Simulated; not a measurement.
# How long does MP2 take for CFSSi?

CFSSi (SMILES FC1=[Si]S1) has 4 atoms, and is taken here as neutral and with spin multiplicity 2. A run at the MP2/def2-TZVPP level (146 basis functions) finished in 9.0 s, on 1 thread of an Intel Xeon Platinum 8259CL (Cascade Lake). Every run below took under a minute.

Neighbour distances: Si–S 2.36 Å, C–S 1.71 Å, Si–C 1.78 Å, C–F 1.30 Å. Single points, run with an electronic-structure code. Settings: unrestricted. Each run used 1 thread of an Intel Xeon Platinum 8259CL (Cascade Lake).
- PBE0 (def2-TZVPD, 166 functions; also forces): 13 s; energy −825.24284 hartree, dipole 0.97 D
- MP2 (def2-TZVPP, 146 functions; 12 frozen orbitals): 9.0 s; energy −824.42468 hartree, correlation energy −0.65854 hartree
- CCSD(T) (def2-SVP, 64 functions; 12 frozen orbitals): 5.7 s; energy −823.90759 hartree, correlation energy −0.55707 hartree

No ratio to PBE0/def2-TZVPD is drawn for MP2/def2-TZVPP or CCSD(T)/def2-SVP, since the runs differ in settings.

Another geometry was used too. Neighbour distances: Si–S 2.52 Å, C–S 1.70 Å, Si–C 1.81 Å, C–F 1.34 Å. Single point, run with an electronic-structure code. Settings: def2-SVP (64 functions); unrestricted; no search from other starts. r²SCAN-D4 took 5.4 s on 1 thread of an Intel Xeon Platinum 8259CL (Cascade Lake). Result: energy −825.11831 hartree.

The MP2/def2-TZVPP run was launched with `dft run input.yaml --threads 1 --pin off --max-ram 2610MiB --events-out events.jsonl --progress --plain --runs-dir runs`.

Each time is the wall time of a single run on a host shared with other jobs, which makes it rough. The times of the program are those of a development build of December 2026. Unless noted, its times include a search for a lower state from other starts. Results belong to these settings; their convergence is not shown here.
